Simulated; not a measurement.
# The cost of calculations on C4H4ClNS

C4H4ClNS (SMILES Sn1cccc1Cl) has 11 atoms, and is taken here as neutral and with spin multiplicity 1. A run at the CCSD(T)/def2-SVP level (126 basis functions) finished in 45 s, on 2 threads of an Intel Xeon at 2.5 GHz (Skylake/Cascade Lake).

Neighbour distances include: C–Cl 1.70 Å, N–S 1.70 Å, C–N 1.38 Å, C–C 1.37 to 1.42 Å. Single points, run with an electronic-structure code. Each one ran with 2 threads of an Intel Xeon at 2.5 GHz (Skylake/Cascade Lake).
- MP2 (def2-TZVPP, 295 functions; 15 frozen orbitals): 40 s; energy −1066.53396 hartree, correlation energy −1.20200 hartree
- CCSD(T) (def2-SVP, 126 functions; 15 frozen orbitals): 45 s; energy −1065.84068 hartree, correlation energy −1.03772 hartree

No ratio is drawn from the two times, since the runs differ in settings.

Another geometry was used too. Neighbour distances include: C–Cl 1.71 Å, N–S 1.72 Å, C–N 1.36 Å, C–C 1.37 to 1.41 Å. Single point, computed with an electronic-structure code. Settings: def2-SVP (126 functions); no search from other starts. r²SCAN-D4 took 5.4 s on 2 threads of an Intel Xeon at 2.5 GHz (Skylake/Cascade Lake). Result: energy −1067.33482 hartree, HOMO–LUMO gap 4.11 eV.

The CCSD(T)/def2-SVP run was launched with `dft run input.yaml --threads 2 --pin off --max-ram 5220MiB --events-out events.jsonl --progress --plain --runs-dir runs`.

Times are wall-clock times, each measured once on a host shared with other jobs, which makes it rough. The program was a development build of December 2026, and later builds may differ in speed. Unless noted, its times include a search for a lower state from other starts. The results hold for the settings shown, and need not be converged.
